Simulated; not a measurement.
# What PBEsol and HSE06 cost for Zr30TaO64

The system is a supercell of composition Zr30TaO64 with a charge of +1 per cell. A run at the HSE06 level (95 atoms, 1×1×1 shifted k mesh) needed 2.4 min, on one NVIDIA GB300 GPU and 8 threads of an Arm Neoverse V2. Every run below took under five minutes.

Cell: 95 atoms, edges of 10.256, 10.423 and 10.590 Å, angles of 90°, 99.6° and 90°, 11.75 Å³ per atom. Single point with forces, populations and analysis of states, run with an electronic-structure code. Settings: plane waves to 420 eV with PAW; a 1×1×1 shifted k mesh; spin-polarised; symmetry off. HSE06 took 2.4 min on one NVIDIA GB300 GPU and 8 threads of an Arm Neoverse V2. Result: gap 0.44 eV, largest force 1.240 eV/Å, net moment 2.00 μB.

At one k point in this cell, the results of HSE06 may be off. The forces show that the atoms are well away from equilibrium.

Starting cell: 95 atoms, edges of 10.256, 10.423 and 10.590 Å, angles of 90°, 99.6° and 90°, 11.75 Å³ per atom. Its atoms' positions may differ from those above. Relaxation of the atoms, run with an electronic-structure code. Further output: populations. Settings: plane waves to 420 eV with PAW; a 1×1×1 shifted k mesh; no spin polarisation; symmetry off. PBEsol took 9.7 s on one NVIDIA GB200 GPU and 8 threads of an Arm Neoverse V2. Result: gap 0.06 eV.

The HSE06 run was launched with `dft run in.yaml --threads 8 --pin off --max-ram 118750MiB --runs-dir r --events-out ev --progress --plain --backend cuda --devices 0,`.

Times are wall-clock times, each measured once on a shared host, where other jobs can slow it. Other jobs may have used the GPU too. The times of the program are those of a development build of December 2026. With spin, its times can include a search for a lower state. Gaps lie between the cell's highest filled and lowest empty level on the k mesh. Some runs may not have reached the lowest state. The results hold for the settings shown, and need not be converged.
